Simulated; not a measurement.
# Si2N2H8S: results and run times by method

Si2N2H8S (SMILES N[SiH](S)N[SiH3]) has 13 atoms, and is taken here as neutral and with spin multiplicity 1. A run at the CCSD(T)/def2-SVP level (122 basis functions) took 6.6 s, on 2 threads of an Intel Xeon 6975P-C (Granite Rapids). Every run below took under ten seconds.

Neighbour distances include: Si–S 2.16 Å, Si–N 1.73 to 1.75 Å, S–H 1.35 Å, Si–H 1.49 Å. Single points, computed with an electronic-structure code. Each run used 2 threads of an Intel Xeon 6975P-C (Granite Rapids).

| Method | Basis | Energy (hartree) | Correlation energy (hartree) | Wall time | Notes |
| --- | --- | --- | --- | --- | --- |
| MP2 | def2-TZVPP (300 functions) | −1090.01999 | −0.85442 | 5.7 s | 17 frozen orbitals |
| CCSD(T) | def2-SVP (122 functions) | −1089.43093 | −0.75424 | 6.6 s | 17 frozen orbitals |

No cost ratio is given, since the runs differ in settings.

Another geometry was used too. Neighbour distances include: Si–S 2.15 Å, Si–N 1.72 to 1.74 Å, S–H 1.32 Å, Si–H 1.46 to 1.47 Å. Single point, computed with an electronic-structure code. Settings: def2-SVP (122 functions); no search from other starts. r²SCAN-D4 took 1.5 s on 2 threads of an Intel Xeon 6975P-C (Granite Rapids). Result: energy −1091.05873 hartree, HOMO–LUMO gap 6.09 eV.

The CCSD(T)/def2-SVP run was launched with `dft run input.yaml --threads 2 --pin off --max-ram 5220MiB --events-out events.jsonl --progress --plain --runs-dir runs`.

Each time is the wall time of a single run on a host shared with other jobs, which makes it rough. The times of the program are those of a development build of December 2026. Unless noted, its times include a search for a lower state from other starts. Results belong to these settings; their convergence is not shown here.
